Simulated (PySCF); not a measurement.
# Timings for LaH2OI3: BLYP and TPSS

LaH2OI3 has 7 atoms, and is taken here with a charge of −1 and with spin multiplicity 1. A run at the TPSS level (133 basis functions) took 17 s in PySCF, on 4 threads of an AMD EPYC (Zen 3), building on an earlier run.

Neighbour distances: La–I 3.24 to 3.29 Å, La–O 2.68 Å, La–H 2.96 Å, O–H 0.98 Å. Single points with forces, computed with PySCF 2.14.0. Settings: La lcecp-0-SVP with ECP47, I def2-SVP with ECP28, O def2-SVP, H def2-SVP (133 functions); density fitting; one f electron in the core, outside the multiplicity; started from an earlier run. Hardware for each run: 4 threads of an AMD EPYC (Zen 3).

| Method | Energy (hartree) | HOMO–LUMO gap (eV) | Wall time |
| --- | --- | --- | --- |
| BLYP | −995.69237 | 3.59 | 14 s |
| TPSS | −995.60022 | 4.05 | 17 s |

No cost ratio is given, because of a start from an earlier run.

The TPSS run was launched with `OMP_NUM_THREADS=4 python run.py`.

Times are wall-clock times, each measured once on a host shared with other jobs, which makes it rough. The results hold for the settings shown, and need not be converged.
